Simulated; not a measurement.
# What HF and r²SCAN cost for C3H2P

C3H2P (SMILES [C-]12C3C1P23) has 6 atoms, and is taken here with a charge of −1 and with spin multiplicity 1. A run at the r²SCAN-D4/def2-SVPD level (100 basis functions) finished in 4.2 s, on 1 thread of an Intel Xeon at 2.5 GHz (Skylake/Cascade Lake). Every run below took under ten seconds.

Neighbour distances: C–P 1.82 to 1.89 Å, C–C 1.47 to 1.50 Å, C–H 1.07 Å. Single points, computed with an electronic-structure code. Each one ran with 1 thread of an Intel Xeon at 2.5 GHz (Skylake/Cascade Lake).
- r²SCAN-D4 (def2-SVPD, 100 functions; no search from other starts): 4.2 s; energy −456.45088 hartree
- HF (STO-3G, 26 functions): 0.37 s; energy −449.91140 hartree

No ratio is drawn from the two times, since the runs differ in settings.

The r²SCAN-D4/def2-SVPD run was launched with `dft run input.yaml --threads 1 --pin off --max-ram 2610MiB --events-out events.jsonl --progress --plain --runs-dir runs`.

Times are wall-clock times, each measured once on a shared host, where other jobs can slow it. The times of the program are those of a development build of December 2026. Unless noted, its times include a search for a lower state from other starts. The results hold for the settings shown, and need not be converged.
